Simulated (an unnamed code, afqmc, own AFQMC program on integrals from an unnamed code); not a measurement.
# What PBE and CCSDT(Q) cost for W2

W2 has 2 atoms, and is taken here as neutral and with spin multiplicity 1. A run at the CCSDT(Q)/def2-SVP level (64 basis functions) needed 36 s in the unnamed code, on one NVIDIA H100 GPU and 1 thread of an AMD EPYC 7R13 (Zen 3).

Neighbour distances: W–W 1.99 Å. Single points, computed with the unnamed code. Settings: def2-SVP (64 functions); core potential. Each run used 1 thread of an Intel Xeon at 2.5 GHz.

| Method | Energy (hartree) | Correlation energy (hartree) | Wall time | Notes |
| --- | --- | --- | --- | --- |
| PBE | −134.08698 | – | 90 s | unrestricted |
| r²SCAN | −134.05304 | – | 2.7 min | unrestricted |
| HF | −132.59642 | – | 19 s | unrestricted |
| B3LYP | −134.02597 | – | 69 s | unrestricted |
| PBE0 | −133.95694 | – | 50 s | unrestricted |
| ωB97M-V | −133.75456 | – | 4.3 min | unrestricted |
| B2PLYP | −133.57860 | – | 74 s | 8 frozen orbitals; unrestricted |
| MP2 | −133.24677 | −0.79084 | 20 s | no frozen orbitals; also forces |
| RPA@PBE | −133.04646 | −0.60629 | 2.3 min | 8 frozen orbitals; unrestricted |

No ratio to PBE is drawn for the higher levels, because of different settings or searches for a lower state. ⟨S²⟩ of the unrestricted determinant reaches 3.58, against 0.00 for a pure spin state.

Another geometry was used too. Neighbour distances: W–W 1.57 Å. The geometry need not be a minimum. Single point, run with afqmc (an in-house AFQMC program). Settings: def2-SVP (64 functions); 12 correlated electrons; integrals made beforehand. AFQMC/CISD (phaseless, with the CISD trial state; statistical error 0.36 millihartree) result: energy −132.43337 hartree.

Another geometry was used too. Neighbour distances: W–W 3.14 Å. The geometry need not be a minimum. Single points, computed with the unnamed code. Settings: def2-SVP (64 functions); unrestricted; core potential.

| Method | Energy (hartree) | Correlation energy (hartree) | Wall time | Hardware | Notes |
| --- | --- | --- | --- | --- | --- |
| PBE | −133.99221 | – | 68 s | 1 thread, AMD EPYC 7R13 (Zen 3) |  |
| CCSDT(Q) | −132.86877 | −0.15258 | 36 s | 1 × NVIDIA H100 + 1 thread, AMD EPYC 7R13 (Zen 3) | 8 frozen orbitals |

No ratio is drawn from the two times, since the runs differ in hardware. ⟨S²⟩ of the unrestricted determinant reaches 5.65, against 0.00 for a pure spin state. The T1 diagnostic reaches 0.054, so coupled cluster is less dependable here than usual.

The CCSDT(Q) run was launched with `dft run in.yaml --threads 1 --pin off --events-out ev --progress --plain --max-ram 16896MiB --backend cuda --devices 0, --max-vram 18GiB`.

Each time is the wall time of a single run on a host shared with other jobs, which makes it rough. Other jobs may have used the GPU too. The times of the unnamed code are those of a development build of December 2026. Unless noted, its times include a search for a lower state from other starts. The results hold for the settings shown, and need not be converged.
